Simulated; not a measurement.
# Timings for C6H15AsO3: PBE, PBE0 and more

C6H15AsO3 has 25 atoms, and is taken here with a charge of +1 and with spin multiplicity 2. A run at the PBE0-D4/def2-TZVP level (417 basis functions) finished in 2.4 min, on 4 threads of an Intel Xeon at 2.5 GHz. Every run below took under five minutes.

Neighbour distances: As–O 1.79 Å, C–O 1.42 Å, C–C 1.51 Å, C–H 1.10 to 1.11 Å. Single points, run with an electronic-structure code. Settings: def2-TZVP (417 functions); unrestricted; no search from other starts. Each run used 4 threads of an Intel Xeon at 2.5 GHz.
- PBE-D4 (started from an earlier run): 53 s; energy −2698.23341 hartree
- BHLYP-D4 (started from an earlier run): 1.7 min; energy −2698.82821 hartree
- PBE0-D4: 2.4 min; energy −2698.31228 hartree

No ratio to PBE-D4 is drawn for BHLYP-D4 or PBE0-D4, because of different settings or a start from an earlier run.

The PBE0-D4 run was launched with `dft run in.yaml --threads 4 --pin off --events-out ev --progress --plain --max-ram 6963MiB`.

Each time is the wall time of a single run on a shared host, where other jobs can slow it. The times of the program are those of a development build of December 2026. Results belong to these settings; their convergence is not shown here.
